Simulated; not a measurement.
# How long does r²SCAN take for CuInBGeH2F?

CuInBGeH2F has 7 atoms, and is taken here as neutral and with spin multiplicity 1. A run at the r²SCAN-D4/def2-SVP level (127 basis functions) finished in 2.6 s, on 2 threads of an Intel Xeon 6975P-C (Granite Rapids). Every run below took under a minute.

Neighbour distances include: Cu–In 2.83 Å, Cu–Ge 2.40 Å, In–F 2.24 Å, B–Ge 2.01 Å. Single points, run with an electronic-structure code. Each run used 2 threads of an Intel Xeon 6975P-C (Granite Rapids).

| Method | Basis | Energy (hartree) | HOMO–LUMO gap (eV) | Wall time | Notes |
| --- | --- | --- | --- | --- | --- |
| r²SCAN-D4 | def2-SVP (127 functions) | −4033.00514 | 1.66 | 2.6 s | no search from other starts; core potential |
| HF | STO-3G (75 functions) | −9478.41355 | – | 11 s |  |

No ratio is drawn from the two times, since the runs differ in settings.

The r²SCAN-D4/def2-SVP run was launched with `dft run input.yaml --threads 2 --pin off --max-ram 4350MiB --events-out events.jsonl --progress --plain --runs-dir runs`.

Times are wall-clock times, each measured once on a shared host, where other jobs can slow it. The program was a development build of December 2026, and later builds may differ in speed. Unless noted, its times include a search for a lower state from other starts. The results hold for the settings shown, and need not be converged.
